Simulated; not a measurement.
# The cost of calculations on Hf4N

The system is a crystal of composition Hf4N. A run at the r²SCAN level (5 atoms, 6×10×6 k mesh) took 27 s, on 1 thread of an AMD EPYC 9R45 (Zen 5).

Cell: 5 atoms, space group P2/m, edges of 5.149, 3.221 and 5.626 Å, angles of 90°, 90.2° and 90°, 18.66 Å³ per atom. Single points with forces and stress, run with an electronic-structure code. Settings: a 6×10×6 k mesh; no spin polarisation. Each one ran with 1 thread of an AMD EPYC 9R45 (Zen 5).

| Method | Basis | Gap (eV) | Pressure (GPa) | Largest force (eV/Å) | Wall time | Notes |
| --- | --- | --- | --- | --- | --- | --- |
| PBE | PAW, 420 eV | none | 0.0 | 0.001 | 62 s | also bands on a path, DOS, Bader charges, populations and fields on a grid |
| r²SCAN | PAW, 500 eV | none | −1.6 | 0.122 | 27 s |  |

No cost ratio is given, since the runs differ in settings.

The r²SCAN run was launched with `dft run input.yaml --threads 1 --pin off --max-ram 2560MiB --backend cpu --events-out ev --progress --plain --runs-dir out`.

Each time is the wall time of a single run on a host shared with other jobs, which makes it rough. The program was a development build of December 2026, and later builds may differ in speed. Results belong to these settings; their convergence is not shown here.
